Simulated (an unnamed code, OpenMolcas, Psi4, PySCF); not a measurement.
# COS at 17 levels of theory: results, times and hardware

COS (SMILES O=C=S) has 3 atoms, and is taken here as neutral and with spin multiplicity 3, which need not be its ground state. A run at the CCSD(T)/def2-TZVP level (99 basis functions) finished in 73 s in the unnamed code, on 1 thread of an AMD EPYC 9R45 (Zen 5).

Neighbour distances: C–S 1.56 Å, C–O 1.15 Å. Single points, run with the unnamed code. Settings: unrestricted.

| Method | Basis | Energy (hartree) | Correlation energy (hartree) | Wall time | Hardware | Notes |
| --- | --- | --- | --- | --- | --- | --- |
| PBE | def2-TZVP (99 functions) | −511.13116 | – | 44 s | 1 thread, AMD EPYC 9R45 (Zen 5) |  |
| SVWN5 | def2-TZVP (99 functions) | −509.17859 | – | 29 s | 1 thread, AMD EPYC 9R45 (Zen 5) |  |
| r²SCAN | def2-TZVP (99 functions) | −511.33671 | – | 84 s | 1 thread, AMD EPYC 9R45 (Zen 5) |  |
| HF | def2-TZVP (99 functions) | −510.18269 | – | 40 s | 1 thread, AMD EPYC 9R45 (Zen 5) |  |
| B3LYP | def2-TZVP (99 functions) | −511.43601 | – | 41 s | 1 thread, AMD EPYC 9R45 (Zen 5) |  |
| CAM-B3LYP | def2-TZVP (99 functions) | −511.38534 | – | 32 s | 1 thread, AMD EPYC 9R45 (Zen 5) |  |
| r²SCAN0 | def2-TZVP (99 functions) | −511.31186 | – | 2.4 min | 1 thread, AMD EPYC 9R45 (Zen 5) |  |
| B2PLYP | def2-TZVP (99 functions) | −511.21094 | – | 55 s | 1 thread, AMD EPYC 9R45 (Zen 5) | 7 frozen orbitals |
| MP2 | def2-TZVP (99 functions) | −510.67452 | −0.49183 | 44 s | 1 thread, AMD EPYC 9R45 (Zen 5) | 7 frozen orbitals |
| RPA@PBE | def2-TZVP (99 functions) | −510.94549 | −0.80465 | 72 s | 1 thread, AMD EPYC 9R45 (Zen 5) | 7 frozen orbitals |
| CCSD(T) | def2-TZVP (99 functions) | −510.72174 | −0.53905 | 73 s | 1 thread, AMD EPYC 9R45 (Zen 5) | 7 frozen orbitals |
| full CI | STO-3G (19 functions) | −504.39270 | – | 1.9 s | 1 thread, Intel Xeon 6975P-C (Granite Rapids) | 7 frozen orbitals |

No ratio to PBE/def2-TZVP is drawn for the higher levels, because of different hardware or settings or searches for a lower state. MP2/def2-TZVP gives 91 % of the correlation energy of CCSD(T)/def2-TZVP.

The geometry is the same as above. Single points, run with PySCF 2.14.0. Settings: STO-6G (19 functions); unrestricted. Hardware for each run: 1 thread of an Arm Neoverse V2.

| Method | Energy (hartree) | Correlation energy (hartree) | Dipole (D) | Notes |
| --- | --- | --- | --- | --- |
| PBE | −509.20396 | – | 1.53 |  |
| r²SCAN | −509.45864 | – | 1.63 |  |
| B3LYP | −509.48256 | – | 1.59 |  |
| B2PLYP | −509.17364 | – | – | 7 frozen orbitals |
| MP2 | −508.43767 | −0.10634 | – | 7 frozen orbitals |
| CISD | −508.45336 | −0.12203 | – | 7 frozen orbitals |
| CCSD(T) | −508.46309 | −0.13176 | – | 7 frozen orbitals |
| CCSDT | −508.46821 | −0.13688 | – | 7 frozen orbitals |

CCSDT lies 5.12 millihartree below CCSD(T).

The geometry is the same as above. Single points, computed with Psi4 1.11. Settings: def2-TZVP (99 functions); unrestricted.

| Method | Energy (hartree) | Correlation energy (hartree) | Dipole (D) | Hardware | Notes |
| --- | --- | --- | --- | --- | --- |
| PBE | −511.13116 | – | 1.47 | 1 thread, AMD EPYC 7B13 (Zen 3) | also forces |
| r²SCAN | −511.33673 | – | 1.58 | 1 thread, AMD EPYC 7B13 (Zen 3) |  |
| HF | −510.18269 | – | 2.14 | 1 thread, Intel Xeon 6975P-C (Granite Rapids) |  |
| B3LYP | −511.43601 | – | 1.66 | 1 thread, AMD EPYC 7B13 (Zen 3) |  |
| B2PLYP | −511.21095 | – | – | 1 thread, AMD EPYC 7B13 (Zen 3) | 7 frozen orbitals; density fitting for correlation |
| MP2 | −510.67452 | −0.49183 | – | 1 thread, Intel Xeon 6975P-C (Granite Rapids) | 7 frozen orbitals |
| MP3 | −510.68999 | −0.50731 | – | 1 thread, Intel Xeon 6975P-C (Granite Rapids) | 7 frozen orbitals |
| CCSD | −510.69680 | −0.51411 | – | 1 thread, Intel Xeon 6975P-C (Granite Rapids) | 7 frozen orbitals |

MP2 gives 96 % of the correlation energy of CCSD.

The geometry is the same as above. Single points, computed with OpenMolcas 26.06. Settings: def2-TZVP (99 functions); unrestricted. Hardware for each run: 1 thread of an Arm Neoverse V2.

| Method | Energy (hartree) | Dipole (D) |
| --- | --- | --- |
| PBE | −511.13116 | 1.47 |
| r²SCAN | −511.33671 | 1.58 |
| HF | −510.18269 | 2.14 |
| PBE0 | −511.15549 | 1.66 |

The CCSD(T)/def2-TZVP run was launched with `dft run molecule.yaml --threads 1 --pin off --max-ram 3480MiB --events-out events.jsonl --progress --plain --runs-dir runs`.

Times are wall-clock times, each measured once on a host shared with other jobs, which makes it rough. The times of the unnamed code are those of a development build of December 2026. Unless noted, its times include a search for a lower state from other starts. Results belong to these settings; their convergence is not shown here.
